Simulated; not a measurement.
What HF and r²SCAN cost for GaAlBSiH4Cl

GaAlBSiH4Cl has 9 atoms, and is taken here as neutral and with spin multiplicity 1. A run at the r²SCAN-D4/def2-SVP level (120 basis functions) finished in 2.4 s, on 2 threads of an Intel Xeon Platinum 8375C (Ice Lake). Every run below took under ten seconds.

Neighbour distances include: Ga–Cl 2.38 Å, Ga–Al 3.00 Å, Al–Cl 2.27 Å, Al–Si 2.45 Å. Single points, run with an electronic-structure code. Each run used 2 threads of an Intel Xeon Platinum 8375C (Ice Lake).

Method     Basis                     Energy (hartree)  HOMO–LUMO gap (eV)  Wall time  Notes
r²SCAN-D4  def2-SVP (120 functions)  −2943.52004       1.79                2.4 s      no search from other starts
HF         STO-3G (54 functions)     −2906.68072       –                   2.5 s

No cost ratio is given, since the runs differ in settings.

The r²SCAN-D4/def2-SVP run was launched with:
    dft run input.yaml --threads 2 --pin off --max-ram 4350MiB --events-out events.jsonl --progress --plain --runs-dir runs

Times are wall-clock times, each measured once on a shared host, where other jobs can slow it. The times of the program are those of a development build of December 2026. Unless noted, its times include a search for a lower state from other starts. Results belong to these settings; their convergence is not shown here.
